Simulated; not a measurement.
Si30C32N at 2 levels of theory: results, times and hardware

The system is a supercell of composition Si30C32N. A run at the HSE06 level (63 atoms, 1×1×1 shifted k mesh) took 25 s, on one NVIDIA H100 GPU and 4 threads of an AMD EPYC 7R13 (Zen 3). Every run below took under a minute.

Cell: 63 atoms, edges of 8.714 Å, angles of 90°, 10.50 Å³ per atom. Single point with forces, populations and analysis of states, computed with an electronic-structure code. Settings: plane waves to 420 eV with PAW; a 1×1×1 shifted k mesh; spin-polarised; symmetry off. HSE06 took 25 s on one NVIDIA H100 GPU and 4 threads of an AMD EPYC 7R13 (Zen 3). Result: gap 1.79 eV, largest force 0.317 eV/Å, net moment 3.00 μB.

At one k point in this cell, the results of HSE06 may be off.

Starting cell: 63 atoms, edges of 8.714 Å, angles of 90°, 10.50 Å³ per atom. Its atoms' positions may differ from those above. Relaxation of the atoms, run with an electronic-structure code. Further output: populations and fields on a grid. Settings: plane waves to 420 eV with PAW; a 1×1×1 shifted k mesh; spin-polarised; symmetry off. PBEsol took 6.7 s on one NVIDIA H100 GPU and 4 threads of an AMD EPYC 7R13 (Zen 3). Result: gap 0.35 eV, net moment 3.00 μB.

The HSE06 run was launched with:
    dft run in.yaml --threads 4 --pin off --max-ram 42750MiB --runs-dir r --events-out ev --progress --plain --backend cuda --devices 0, --max-vram 37GiB

Each time is the wall time of a single run on a shared host, where other jobs can slow it. Other jobs may have used the GPU too. The times of the program are those of a development build of December 2026. With spin, its times can include a search for a lower state. Gaps lie between the cell's highest filled and lowest empty level on the k mesh. The 1×1×1 mesh is coarse, and a denser one would cost more. The results hold for the settings shown, and need not be converged.
